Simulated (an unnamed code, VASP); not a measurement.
# What HSE06 cost for Mg4C36O8

The system is a slab of composition Mg4C36O8. A run at the HSE06 level (48 atoms, 3×3×1 k mesh) took 2.3 min in the unnamed code, on 4 threads of an AMD EPYC 9R45 (Zen 5).

Cell: 48 atoms, edges of 5.044, 5.044 and 25.284 Å, angles of 90°. Single points, computed with the unnamed code. Settings: no spin polarisation. Each run used 4 threads of an AMD EPYC 9R45 (Zen 5).
- r²SCAN (plane waves to 500 eV with PAW; 4×4×1 mesh): 32 s; no gap
- HSE06 (plane waves to 420 eV with PAW; 3×3×1 mesh): 2.3 min; gap 0.08 eV

No cost ratio is given, since the runs differ in settings.

The cell is the same as above. Single point with forces and stress, run with VASP 6.6.1. Settings: plane waves to 520 eV with PAW (C, Mg, O); a 4×4×1 k mesh; no spin polarisation. PBE result: no gap, largest force 0.082 eV/Å.

The HSE06 run was launched with `dft run input.yaml --threads 4 --pin off --max-ram 11776MiB --backend cpu --events-out ev --progress --plain --runs-dir out`.

Times are wall-clock times, each measured once on a shared host, where other jobs can slow it. The unnamed code was a development build of December 2026, and later builds may differ in speed. Gaps lie between the cell's highest filled and lowest empty level on the k mesh. The results hold for the settings shown, and need not be converged.
